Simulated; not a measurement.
# How long does HSE06 take for Si8O15F?

The system is a supercell of composition Si8O15F with a charge of −1 per cell. A run at the HSE06 level (24 atoms, 1×1×1 shifted k mesh) took 15 s, on 8 threads of an AMD EPYC 7R43 (Zen 3), building on an earlier run. Every run below took under a minute.

Cell: 24 atoms, edges of 8.726, 8.726 and 7.186 Å, angles of 65.7°, 65.7° and 48.6°, 15.27 Å³ per atom. Single points with forces, run with an electronic-structure code. Settings: a 1×1×1 shifted k mesh; no spin polarisation. Each one ran with 8 threads of an AMD EPYC 7R43 (Zen 3).

| Method | Basis | Gap (eV) | Largest force (eV/Å) | Wall time | Notes |
| --- | --- | --- | --- | --- | --- |
| PBE | PAW (an earlier set), 550 eV | 2.93 | 0.029 | 2.9 s |  |
| r²SCAN | PAW (an earlier set), 500 eV | 3.25 | 0.608 | 4.7 s |  |
| HSE06 | PAW (an earlier set), 420 eV | 3.98 | 0.743 | 15 s | started from an earlier run; also populations and analysis of states |

No ratio to PBE is drawn for r²SCAN or HSE06, since the runs differ in settings.

The HSE06 run was launched with `dft run input.yaml --threads 8 --pin off --max-ram 18841MiB --backend cpu --events-out ev --progress --plain --runs-dir out`.

Each time is the wall time of a single run on a shared host, where other jobs can slow it. The times of the program are those of a development build of December 2026. Gaps lie between the cell's highest filled and lowest empty level on the k mesh. The 1×1×1 mesh is coarse, and a denser one would cost more. Results belong to these settings; their convergence is not shown here.
